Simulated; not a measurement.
BSiH3SeO at 11 levels of theory: results, times and hardware

BSiH3SeO (SMILES [SeH][SiH]1BO1) has 7 atoms, and is taken here as neutral and with spin multiplicity 1. A run at the CCSD(T)/def2-TZVPP level (194 basis functions) took 83 s, on 2 threads of an Arm Neoverse V2. Every run below took under five minutes.

Neighbour distances include: Si–Se 2.26 Å, Si–O 1.75 Å, B–Si 1.90 Å, B–O 1.34 Å. Single points, computed with an electronic-structure code. Each run used 2 threads of an Arm Neoverse V2.

Method      Basis                       Energy (hartree)  Correlation energy (hartree)  HOMO–LUMO gap (eV)  Dipole (D)  Wall time  Notes
BLYP-D4     def2-TZVPP (194 functions)  −2793.04371       –                             3.71                –           2.4 s
revPBE-D4   def2-TZVPP (194 functions)  −2792.74703       –                             3.73                –           2.2 s
B97M-V      def2-TZVPP (194 functions)  −2792.49718       –                             4.19                –           12 s
r²SCAN-D4   def2-TZVPP (194 functions)  −2792.93211       –                             4.17                0.98        5.5 s      also forces
HSE06-D4    def2-TZVPP (194 functions)  −2792.49383       –                             5.02                –           3.5 s
PBE0-D4     def2-TZVPP (194 functions)  −2792.50265       –                             5.80                –           3.2 s
r²SCAN0-D4  def2-TZVPP (194 functions)  −2792.90572       –                             6.09                –           5.5 s
PBE-QIDH    def2-TZVPP (194 functions)  −2792.07847       –                             –                   –           6.0 s      16 frozen orbitals
MP2         def2-QZVPP (363 functions)  −2791.28308       −1.05693                      –                   –           19 s       16 frozen orbitals
RPA@PBE     def2-TZVPP (194 functions)  −2791.26121       −1.15389                      –                   –           4.7 s      16 frozen orbitals
CCSD(T)     def2-TZVPP (194 functions)  −2790.94084       −0.77581                      –                   –           83 s       16 frozen orbitals

With matching settings and hardware, PBE-QIDH/def2-TZVPP took about 2.5 times as long as BLYP-D4/def2-TZVPP, RPA@PBE/def2-TZVPP about 1.9 times and CCSD(T)/def2-TZVPP about 34 times. No ratio to BLYP-D4/def2-TZVPP is drawn for r²SCAN-D4/def2-TZVPP or MP2/def2-QZVPP, since the runs differ in settings.

The CCSD(T)/def2-TZVPP run was launched with:
    dft run in.yaml --threads 2 --pin off --events-out ev --progress --plain --max-ram 4352MiB

Times are wall-clock times, each measured once on a host shared with other jobs, which makes it rough. The times of the program are those of a development build of December 2026. Unless noted, its times include a search for a lower state from other starts. Results belong to these settings; their convergence is not shown here.
